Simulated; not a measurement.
# NbZn2: results and run times by method

The system is a periodic cell of composition NbZn2. A relaxation of cell and atoms at the r²SCAN level (24 atoms, 6×6×2 k mesh) needed 3.7 min, on 4 threads of an Intel Xeon at 2.5 GHz (Skylake/Cascade Lake). Every run below took under ten minutes.

Starting cell: 24 atoms, space group P6_3/mmc, edges of 5.028, 5.028 and 16.260 Å, angles of 90°, 90° and 120°, 14.84 Å³ per atom. Relaxations of cell and atoms, computed with an electronic-structure code. Settings: no spin polarisation.
- PBE (plane waves to 420 eV with PAW; 12×12×4 mesh): 7.3 min on 4 threads of an Intel Xeon Platinum 8259CL (Cascade Lake); relaxed volume 15.09 Å³/atom, no gap
- r²SCAN (plane waves to 500 eV with PAW; 6×6×2 mesh): 3.7 min on 4 threads of an Intel Xeon at 2.5 GHz (Skylake/Cascade Lake); relaxed volume 14.73 Å³/atom, no gap

No cost ratio is given, since the runs differ in hardware and settings.

The r²SCAN run was launched with `dft run input.yaml --threads 4 --pin off --max-ram 8192MiB --backend cpu --events-out ev --progress --plain --runs-dir out`.

Times are wall-clock times, each measured once on a shared host, where other jobs can slow it. The program was a development build of December 2026, and later builds may differ in speed. The results hold for the settings shown, and need not be converged.
